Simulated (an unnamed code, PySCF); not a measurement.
The cost of calculations on C4H6N2

C4H6N2 (SMILES Cc1cn[nH]c1) has 12 atoms, and is taken here as neutral and with spin multiplicity 1. A run at the CCSD(T)/def2-SVP level (114 basis functions) needed 5.4 s in the unnamed code, on 2 threads of an Intel Xeon 6975P-C (Granite Rapids).

Neighbour distances include: N–N 1.34 Å, C–N 1.34 to 1.37 Å, C–C 1.40 to 1.50 Å, N–H 1.02 Å. Single points, run with the unnamed code. Each one ran with 2 threads of an Intel Xeon 6975P-C (Granite Rapids).

Method   Basis                       Energy (hartree)  Correlation energy (hartree)  Wall time  Notes
MP2      def2-TZVPP (270 functions)  −264.98949        −1.06285                      5.4 s      6 frozen orbitals
CCSD(T)  def2-SVP (114 functions)    −264.57575        −0.94321                      5.4 s      6 frozen orbitals

No cost ratio is given, since the runs differ in settings.

Another geometry was used too. Neighbour distances include: N–N 1.33 Å, C–N 1.32 to 1.35 Å, C–C 1.38 to 1.49 Å, N–H 1.01 Å. TDDFT calculation with polarisability and fields on a grid, computed with PySCF 2.14.0 (with in-house routines). Settings: def2-SVPD (168 functions); density fitting; PBE0 (6 singlets and 2 triplets). Result: lowest singlet excitation 6.52 eV, HOMO–LUMO gap 7.42 eV.

Neighbour distances include: N–N 1.33 Å, C–N 1.32 to 1.35 Å, C–C 1.38 to 1.49 Å, N–H 1.01 Å. Single point, computed with the unnamed code. Settings: def2-SVP (114 functions); no search from other starts. r²SCAN-D4 took 1.0 s on 2 threads of an Intel Xeon 6975P-C (Granite Rapids). Result: energy −265.17247 hartree.

The CCSD(T)/def2-SVP run was launched with:
    dft run input.yaml --threads 2 --pin off --max-ram 4350MiB --events-out events.jsonl --progress --plain --runs-dir runs

Each time is the wall time of a single run on a shared host, where other jobs can slow it. The unnamed code was a development build of December 2026, and later builds may differ in speed. Unless noted, its times include a search for a lower state from other starts. Results belong to these settings; their convergence is not shown here.
